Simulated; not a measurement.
# TaTe2: results and run times by method

The system is a crystal of composition TaTe2. A relaxation of cell and atoms at the r²SCAN level (3 atoms, 12×12×6 k mesh) took 42 s, on 1 thread of an AMD EPYC 9R45 (Zen 5).

Starting cell: 3 atoms, space group P-3m1, edges of 3.720, 3.720 and 7.108 Å, angles of 90°, 90° and 120°, 28.39 Å³ per atom. Relaxation of cell and atoms, run with an electronic-structure code. Settings: plane waves to 500 eV with PAW; a 12×12×6 k mesh; no spin polarisation. r²SCAN took 42 s on 1 thread of an AMD EPYC 9R45 (Zen 5). Result: relaxed volume 28.86 Å³/atom, no gap.

Starting cell: 3 atoms, space group P-3m1, edges of 3.677, 3.677 and 7.572 Å, angles of 90°, 90° and 120°, 29.55 Å³ per atom. Relaxation of cell and atoms, computed with an electronic-structure code. Further output: fields on a grid. Settings: plane waves to 420 eV with PAW; a 12×12×6 k mesh; no spin polarisation. PBE took 47 s on 2 threads of an Arm Neoverse V1. Result: relaxed volume 29.50 Å³/atom, no gap.

The r²SCAN run was launched with `dft run input.yaml --threads 1 --pin off --max-ram 2560MiB --backend cpu --events-out ev --progress --plain --runs-dir out`.

Times are wall-clock times, each measured once on a host shared with other jobs, which makes it rough. The times of the program are those of a development build of December 2026. Results belong to these settings; their convergence is not shown here.
